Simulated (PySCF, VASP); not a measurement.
# The cost of calculations on SiHOCl

The system is SiHOCl in a periodic box. A run at the G₀W₀@PBE0 level (4 atoms, 1×1×1 k mesh) took 10 s in PySCF, on 2 threads of an Intel Xeon at 2.7 GHz, building on an earlier run.

Cell: 4 atoms, edges of 12.000, 11.000 and 11.000 Å, angles of 90°. Single points, computed with PySCF 2.14.0. Settings: Gaussian basis def2-svp (all-electron); a 1×1×1 k mesh; no spin polarisation; integrals read from an earlier run. Each run used 2 threads of an Intel Xeon at 2.7 GHz.
- RPA@PBE (11 frozen bands; time includes a second solve with a finite-size correction): 15 s; correlation energy −4.238 eV/atom
- G₀W₀@PBE0 (11 frozen bands): 10 s; gap 9.91 eV

No ratio is drawn from the two times, because of a start from an earlier run. The 9.91 eV of G₀W₀@PBE0 is a quasiparticle gap; its starting point has 5.68 eV.

Starting cell: 4 atoms, edges of 12.000, 11.000 and 11.000 Å, angles of 90°. Its atoms' positions may differ from those above. Relaxation of the atoms, run with VASP 6.6.1. Settings: plane waves to 520 eV with PAW (Cl, H, O, Si); a 1×1×1 k mesh; no spin polarisation. RPBE-D3(BJ) result: gap 3.70 eV.

The G₀W₀@PBE0 run was launched with `OMP_NUM_THREADS=2 python -u run.py > log`.

Times are wall-clock times, each measured once on a host shared with other jobs, which makes it rough. Gaps lie between the cell's highest filled and lowest empty level on the k mesh. Results belong to these settings; their convergence is not shown here.
